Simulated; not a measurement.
# What SVWN5 and PBE0-DH cost for C4H5F

C4H5F has 10 atoms, and is taken here with a charge of +1 and with spin multiplicity 2. A run at the PBE0-DH/cc-pVTZ level (220 basis functions) took 34 s, on 2 threads of an Arm Neoverse V1. Every run below took under a minute.

Neighbour distances: C–F 1.31 Å, C–C 1.28 to 1.55 Å, C–H 1.07 to 1.09 Å. Single points with forces, run with an electronic-structure code. Settings: unrestricted. Hardware for each run: 2 threads of an Arm Neoverse V1.

| Method | Basis | Energy (hartree) | Wall time | Notes |
| --- | --- | --- | --- | --- |
| SVWN5 | aug-pcseg-2 (345 functions) | −252.84126 | 11 s |  |
| PBE0-DH | cc-pVTZ (220 functions) | −254.62379 | 34 s | 5 frozen orbitals |

No ratio is drawn from the two times, since the runs differ in settings.

The PBE0-DH/cc-pVTZ run was launched with `dft run in.yaml --threads 2 --pin off --events-out ev --progress --plain --max-ram 4352MiB`.

Each time is the wall time of a single run on a shared host, where other jobs can slow it. The program was a development build of December 2026, and later builds may differ in speed. Unless noted, its times include a search for a lower state from other starts. The results hold for the settings shown, and need not be converged.
